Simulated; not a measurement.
# SrSi11O23 at 3 levels of theory: results, times and hardware

The system is a supercell of composition SrSi11O23 with a charge of +1 per cell. A run at the HSE06 level (35 atoms, 1×1×1 shifted k mesh) took 3.1 min, on 8 threads of an Arm Neoverse V1, building on an earlier run.

Cell: 35 atoms, edges of 7.454, 7.454 and 10.042 Å, angles of 70.3°, 70.3° and 71.4°, 13.75 Å³ per atom. Single points with forces, computed with an electronic-structure code. Settings: a 1×1×1 shifted k mesh; spin-polarised; total moment held. Each run used 8 threads of an Arm Neoverse V1.
- PBE (plane waves to 550 eV with PAW (an earlier set)): 9.9 s; gap 0.18 eV, largest force 0.039 eV/Å, net moment 1.00 μB
- r²SCAN (plane waves to 500 eV with PAW (an earlier set)): 19 s; gap 0.22 eV, largest force 0.521 eV/Å, net moment 1.00 μB
- HSE06 (plane waves to 420 eV with PAW (an earlier set); started from an earlier run; also populations, field gradients and analysis of states): 3.1 min; gap 0.85 eV, largest force 0.991 eV/Å, net moment 1.00 μB

No ratio to PBE is drawn for r²SCAN or HSE06, since the runs differ in settings. At one k point in this cell, the results of HSE06 may be off.

The HSE06 run was launched with `dft run input.yaml --threads 8 --pin off --max-ram 19783MiB --backend cpu --events-out ev --progress --plain --runs-dir out`.

Times are wall-clock times, each measured once on a host shared with other jobs, which makes it rough. The program was a development build of December 2026, and later builds may differ in speed. With spin, its times can include a search for a lower state. Gaps lie between the cell's highest filled and lowest empty level on the k mesh. The 1×1×1 mesh is coarse, and a denser one would cost more. Results belong to these settings; their convergence is not shown here.
